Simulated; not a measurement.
C2H8BeGe: results and run times by method

C2H8BeGe (SMILES [BeH][CH2][GeH2][CH3]) has 12 atoms, and is taken here as neutral and with spin multiplicity 3, which need not be its ground state. A run at the PBE0/def2-TZVPD level (222 basis functions) took 51 s, on 2 threads of an Arm Neoverse V1. Every run below took under a minute.

Neighbour distances include: Ge–C 1.98 Å, Be–C 1.67 Å, Ge–H 1.56 Å, C–H 1.09 to 1.10 Å. Single point, run with an electronic-structure code. Settings: def2-TZVPD (222 functions); unrestricted. PBE0 took 51 s on 2 threads of an Arm Neoverse V1. Result: energy −2172.19073 hartree.

Another geometry was used too. Neighbour distances include: Ge–C 1.96 Å, Be–C 1.67 Å, Ge–H 1.54 Å, C–H 1.10 to 1.11 Å. Single point, run with an electronic-structure code. Settings: def2-SVP (109 functions); unrestricted; no search from other starts. r²SCAN-D4 took 8.4 s on 2 threads of an Arm Neoverse V1. Result: energy −2172.15400 hartree.

The PBE0/def2-TZVPD run was launched with:
    dft run input.yaml --threads 2 --pin off --max-ram 4350MiB --events-out events.jsonl --progress --plain --runs-dir runs

Times are wall-clock times, each measured once on a host shared with other jobs, which makes it rough. The program was a development build of December 2026, and later builds may differ in speed. Unless noted, its times include a search for a lower state from other starts. The results hold for the settings shown, and need not be converged.
